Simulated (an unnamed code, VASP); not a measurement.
# What PBE and HSE06 cost for RbZnBr3

The system is a crystal of composition RbZnBr3. A run at the HSE06 level (5 atoms, 2×2×2 k mesh) took 7.0 s in the unnamed code, on 4 threads of an Arm Neoverse V1.

Cell: 5 atoms, space group Pm-3m, edges of 5.249 Å, angles of 90°, 28.92 Å³ per atom. Single points with forces and stress, run with the unnamed code. Settings: no spin polarisation.

| Method | Basis | k mesh | Gap (eV) | Pressure (GPa) | Wall time | Hardware | Notes |
| --- | --- | --- | --- | --- | --- | --- | --- |
| PBE | PAW, 420 eV | 4×4×4 | 0.19 | 1.3 | 0.98 s | 4 threads, Arm Neoverse V1 |  |
| r²SCAN | PAW, 500 eV | 4×4×4 | 0.77 | 0.0 | 3.8 s | 2 threads, Arm Neoverse V2 |  |
| HSE06 | PAW, 420 eV | 2×2×2 | 1.38 | 0.8 | 7.0 s | 4 threads, Arm Neoverse V1 | also fields on a grid |

No ratio to PBE is drawn for r²SCAN or HSE06, since the runs differ in hardware or settings.

The cell is the same as above. Single points, computed with VASP 6.6.1. Settings: no spin polarisation.

| Method | Basis | k mesh | Gap (eV) | Pressure (GPa) | Hardware | Notes |
| --- | --- | --- | --- | --- | --- | --- |
| PBE | PAW (Br, Rb_sv, Zn), 500 eV | 4×4×4 | 0.37 | 1.9 | 1 MPI rank, Intel Xeon | also fields on a grid |
| r²SCAN | PAW (Br, Rb_sv, Zn), 550 eV | 4×4×4 | 0.77 | 0.0 | 1 MPI rank, Intel Xeon (Emerald Rapids) |  |
| HSE06 | PAW (Br, Rb_sv, Zn), 400 eV | 2×2×2 | 1.37 | 0.6 | 1 MPI rank, Intel Xeon |  |

Starting cell: 5 atoms, space group Pm-3m, edges of 5.200 Å, angles of 90°, 28.12 Å³ per atom. Relaxation of cell and atoms, run with the unnamed code. Settings: plane waves to 500 eV with PAW; a 4×4×4 k mesh; no spin polarisation. r²SCAN+rVV10 took 20 s on 2 threads of an Arm Neoverse V1. Result: relaxed volume 28.24 Å³/atom, gap 0.81 eV.

The HSE06 (unnamed code) run was launched with `dft run input.yaml --threads 4 --pin off --max-ram 4608MiB --backend cpu --events-out ev --progress --plain --runs-dir out`.

Each time is the wall time of a single run on a host shared with other jobs, which makes it rough. The unnamed code was a development build of December 2026, and later builds may differ in speed. Gaps are read on the k mesh, which can miss the band edges. Results belong to these settings; their convergence is not shown here.
